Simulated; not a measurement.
# The cost of calculations on PI2

The system is a crystal of composition PI2. A relaxation of cell and atoms at the r²SCAN+rVV10 level (6 atoms, 6×6×2 k mesh) took 1.7 min, on 2 threads of an Arm Neoverse V1.

Starting cell: 6 atoms, space group P6_3mc, edges of 4.194, 4.194 and 12.658 Å, angles of 90°, 90° and 120°, 32.14 Å³ per atom. Relaxation of cell and atoms, computed with an electronic-structure code. Settings: plane waves to 500 eV with PAW; a 6×6×2 k mesh; no spin polarisation. r²SCAN+rVV10 took 1.7 min on 2 threads of an Arm Neoverse V1. Result: relaxed volume 32.89 Å³/atom, no gap.

Starting cell: 6 atoms, space group P1, edges of 4.161, 4.216 and 12.451 Å, angles of 90.1°, 90.4° and 119.7°, 31.63 Å³ per atom. Relaxation of cell and atoms, run with an electronic-structure code. Settings: plane waves to 420 eV with PAW; a 6×6×2 k mesh; no spin polarisation. PBEsol took 6.1 min on 2 threads of an Arm Neoverse V1. Result: relaxed volume 34.21 Å³/atom, no gap.

The r²SCAN+rVV10 run was launched with `dft run input.yaml --threads 2 --pin off --max-ram 2211MiB --backend cpu --events-out ev --progress --plain --runs-dir out`.

Each time is the wall time of a single run on a host shared with other jobs, which makes it rough. The program was a development build of December 2026, and later builds may differ in speed. Results belong to these settings; their convergence is not shown here.
